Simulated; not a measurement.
# C2H7GaS at 2 levels of theory: results, times and hardware

C2H7GaS has 11 atoms, and is taken here with a charge of +1 and with spin multiplicity 2. A run at the ωB97/cc-pVTZ-DK level (235 basis functions) needed 81 s, on 4 threads of an Arm Neoverse V1. Every run below took under five minutes.

Neighbour distances include: Ga–C 2.13 Å, C–S 1.85 Å, C–C 1.35 Å, Ga–H 1.27 to 1.73 Å. No bond of normal length joins C2H6GaS and H, which come within 1.42 Å. The geometry need not be a minimum. Single point, run with an electronic-structure code. Settings: cc-pVTZ-DK (235 functions); unrestricted. ωB97 took 81 s on 4 threads of an Arm Neoverse V1. Result: energy −2423.33944 hartree.

Another geometry was used too. Neighbour distances include: Ga–S 2.71 Å, Ga–C 2.20 Å, C–S 1.68 Å, C–C 1.61 Å. The geometry need not be a minimum. Single point, run with an electronic-structure code. Settings: pcseg-2 (235 functions); unrestricted. LDA took 2.8 s on 4 threads of an Arm Neoverse V1. Result: energy −2397.95880 hartree.

The ωB97/cc-pVTZ-DK run was launched with `dft run in.yaml --threads 4 --pin off --events-out ev --progress --plain --max-ram 10444MiB`.

Times are wall-clock times, each measured once on a host shared with other jobs, which makes it rough. The program was a development build of December 2026, and later builds may differ in speed. Unless noted, its times include a search for a lower state from other starts. The results hold for the settings shown, and need not be converged.
